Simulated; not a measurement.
# C3H5Si: results and run times by method

C3H5Si (SMILES C=C[Si+]=C) has 9 atoms, and is taken here with a charge of +1 and with spin multiplicity 1. A run at the CCSD(T)/def2-TZVPP level (205 basis functions) finished in 59 s, on 2 threads of an Intel Xeon Platinum 8259CL (Cascade Lake).

Neighbour distances: Si–C 1.69 to 1.80 Å, C–C 1.34 Å, C–H 1.09 Å. Single points, computed with an electronic-structure code. Settings: def2-TZVPP (205 functions). Each one ran with 2 threads of an Intel Xeon Platinum 8259CL (Cascade Lake).

| Method | Energy (hartree) | Correlation energy (hartree) | HOMO–LUMO gap (eV) | Wall time | Notes |
| --- | --- | --- | --- | --- | --- |
| PBE-D4 | −406.17233 | – | – | 2.5 s |  |
| r²SCAN-D4 | −406.37233 | – | – | 5.5 s |  |
| B3LYP-D4 | −406.50975 | – | – | 4.0 s |  |
| PBE0-D4 | −406.20524 | – | 4.32 | 3.3 s |  |
| ωB97M-V | −406.39277 | – | – | 10 s |  |
| CCSD(T) | −405.76338 | −0.64143 | – | 59 s | 8 frozen orbitals |

On like hardware and at like settings, r²SCAN-D4 took about 2.2 times as long as PBE-D4, ωB97M-V about 4.0 times and CCSD(T) about 24 times.

The CCSD(T) run was launched with `dft run in.yaml --threads 2 --pin off --events-out ev --progress --plain --max-ram 4352MiB`.

Times are wall-clock times, each measured once on a shared host, where other jobs can slow it. The program was a development build of December 2026, and later builds may differ in speed. Unless noted, its times include a search for a lower state from other starts. The results hold for the settings shown, and need not be converged.
